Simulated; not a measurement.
# The cost of calculations on C6H8O

C6H8O (SMILES C#CC(C)CC=O) has 15 atoms, and is taken here as neutral and with spin multiplicity 1. A run at the CCSD(T)/def2-SVP level (138 basis functions) finished in 54 s, on 2 threads of an Arm Neoverse V1.

Neighbour distances: C–O 1.22 Å, C–C 1.22 to 1.54 Å, C–H 1.08 to 1.13 Å. Single points, computed with an electronic-structure code. Hardware for each run: 2 threads of an Arm Neoverse V1.
- MP2 (def2-TZVPP, 329 functions; 7 frozen orbitals): 17 s; energy −307.97506 hartree, correlation energy −1.20656 hartree
- CCSD(T) (def2-SVP, 138 functions; 7 frozen orbitals): 54 s; energy −307.50611 hartree, correlation energy −1.08331 hartree

No cost ratio is given, since the runs differ in settings.

Another geometry was used too. Neighbour distances: C–O 1.20 Å, C–C 1.20 to 1.54 Å, C–H 1.05 to 1.11 Å. Single point, run with an electronic-structure code. Settings: def2-SVP (138 functions); no search from other starts. r²SCAN-D4 took 3.6 s on 2 threads of an Arm Neoverse V1. Result: energy −308.17909 hartree, HOMO–LUMO gap 4.34 eV.

The CCSD(T)/def2-SVP run was launched with `dft run input.yaml --threads 2 --pin off --max-ram 5220MiB --events-out events.jsonl --progress --plain --runs-dir runs`.

Each time is the wall time of a single run on a host shared with other jobs, which makes it rough. The times of the program are those of a development build of December 2026. Unless noted, its times include a search for a lower state from other starts. The results hold for the settings shown, and need not be converged.
